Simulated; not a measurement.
How long does r²SCAN take for TaAl3?

The system is a crystal of composition TaAl3. A relaxation of cell and atoms at the r²SCAN level (8 atoms, 6×6×2 k mesh) took 24 s, on 1 thread of an Intel Xeon 6975P-C (Granite Rapids). Every run below took under a minute.

Starting cell: 8 atoms, space group P6_3/mmc, edges of 4.476, 4.476 and 7.820 Å, angles of 90°, 90° and 120°, 16.96 Å³ per atom. Relaxations of cell and atoms, computed with an electronic-structure code. Settings: a 6×6×2 k mesh; no spin polarisation. Hardware for each run: 1 thread of an Intel Xeon 6975P-C (Granite Rapids).

Method  Basis        Relaxed volume (Å³/atom)  Gap (eV)  Wall time
PBE     PAW, 420 eV  18.23                     none      9.4 s
r²SCAN  PAW, 500 eV  17.93                     none      24 s

No ratio is drawn from the two times, since the runs differ in settings.

The r²SCAN run was launched with:
    dft run input.yaml --threads 1 --pin off --max-ram 3072MiB --backend cpu --events-out ev --progress --plain --runs-dir out

Times are wall-clock times, each measured once on a shared host, where other jobs can slow it. The times of the program are those of a development build of December 2026. The results hold for the settings shown, and need not be converged.
